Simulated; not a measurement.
Timings for C3H3F2GaO2: PBE0 and B2PLYP

C3H3F2GaO2 (SMILES [F][Ga-]1([F])[O]C=CC=[O+]1) has 11 atoms, and is taken here as neutral and with spin multiplicity 3, which need not be its ground state. A run at the B2PLYP/cc-pVTZ-DK level (295 basis functions) took 11 s, on 4 threads of an Intel Xeon 6975P-C (Granite Rapids).

Neighbour distances include: Ga–F 1.74 Å, Ga–O 1.90 Å, C–O 1.27 Å, C–C 1.40 Å. Single point, computed with an electronic-structure code. Settings: def2-SVPD (214 functions); unrestricted. PBE0 took 28 s on 2 threads of an Arm Neoverse V1. Result: energy −2389.83308 hartree.

Another geometry was used too. Neighbour distances include: Ga–F 1.74 Å, Ga–O 1.90 Å, C–O 1.27 Å, C–C 1.39 Å. Single point, run with an electronic-structure code. Settings: cc-pVTZ-DK (295 functions); unrestricted. B2PLYP (16 frozen orbitals) took 11 s on 4 threads of an Intel Xeon 6975P-C (Granite Rapids). Result: energy −2409.95729 hartree.

The B2PLYP/cc-pVTZ-DK run was launched with:
    dft run in.yaml --threads 4 --pin off --events-out ev --progress --plain --max-ram 11315MiB

Times are wall-clock times, each measured once on a shared host, where other jobs can slow it. The program was a development build of December 2026, and later builds may differ in speed. Unless noted, its times include a search for a lower state from other starts. The results hold for the settings shown, and need not be converged.
